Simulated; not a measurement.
# Timings for C3H7NOS: r²SCAN, CCSD(T) and more

C3H7NOS (SMILES COCC(N)=S) has 13 atoms, and is taken here as neutral and with spin multiplicity 1. A run at the CCSD(T)/def2-SVP level (123 basis functions) needed 24 s, on 2 threads of an Intel Xeon at 2.7 GHz. Every run below took under a minute.

Neighbour distances include: C–S 1.66 Å, C–O 1.41 Å, C–N 1.34 Å, C–C 1.52 Å. Single points, run with an electronic-structure code. Hardware for each run: 2 threads of an Intel Xeon at 2.7 GHz.
- MP2 (def2-TZVPP, 295 functions; 10 frozen orbitals): 12 s; energy −645.73707 hartree, correlation energy −1.12042 hartree
- CCSD(T) (def2-SVP, 123 functions; 10 frozen orbitals): 24 s; energy −645.17229 hartree, correlation energy −0.97836 hartree

No cost ratio is given, since the runs differ in settings.

Another geometry was used too. Neighbour distances include: C–S 1.64 Å, C–O 1.41 Å, C–N 1.33 Å, C–C 1.51 Å. Single point, computed with an electronic-structure code. Settings: def2-SVP (123 functions); no search from other starts. r²SCAN-D4 took 1.9 s on 2 threads of an Intel Xeon at 2.7 GHz. Result: energy −646.21509 hartree.

The CCSD(T)/def2-SVP run was launched with `dft run input.yaml --threads 2 --pin off --max-ram 4350MiB --events-out events.jsonl --progress --plain --runs-dir runs`.

Times are wall-clock times, each measured once on a host shared with other jobs, which makes it rough. The times of the program are those of a development build of December 2026. Unless noted, its times include a search for a lower state from other starts. Results belong to these settings; their convergence is not shown here.
